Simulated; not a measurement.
# The cost of calculations on C2H7BeS

C2H7BeS (SMILES [BeH][S+](C)C) has 11 atoms, and is taken here with a charge of +1 and with spin multiplicity 1. A run at the CCSD(T)/def2-TZVP level (160 basis functions) finished in 43 s, on 2 threads of an Intel Xeon at 2.5 GHz (Skylake/Cascade Lake).

Neighbour distances: C–S 1.84 Å, Be–S 2.06 Å, C–H 1.11 Å, Be–H 1.33 Å. Single points, computed with an electronic-structure code. Hardware for each run: 2 threads of an Intel Xeon at 2.5 GHz (Skylake/Cascade Lake).
- PBE0 (def2-TZVPD, 205 functions; also forces): 19 s; energy −492.87261 hartree, HOMO–LUMO gap 7.31 eV
- CCSD(T) (def2-TZVP, 160 functions; 7 frozen orbitals): 43 s; energy −492.43922 hartree, correlation energy −0.65382 hartree

No cost ratio is given, since the runs differ in settings.

Another geometry was used too. Neighbour distances: C–S 1.82 Å, Be–S 1.98 Å, C–H 1.09 Å, Be–H 1.27 Å. Single point, computed with an electronic-structure code. Settings: def2-SVP (90 functions); no search from other starts. r²SCAN-D4 took 2.3 s on 2 threads of an Intel Xeon at 2.5 GHz (Skylake/Cascade Lake). Result: energy −492.79385 hartree.

The CCSD(T)/def2-TZVP run was launched with `dft run input.yaml --threads 2 --pin off --max-ram 4350MiB --events-out events.jsonl --progress --plain --runs-dir runs`.

Times are wall-clock times, each measured once on a shared host, where other jobs can slow it. The times of the program are those of a development build of December 2026. Unless noted, its times include a search for a lower state from other starts. Results belong to these settings; their convergence is not shown here.
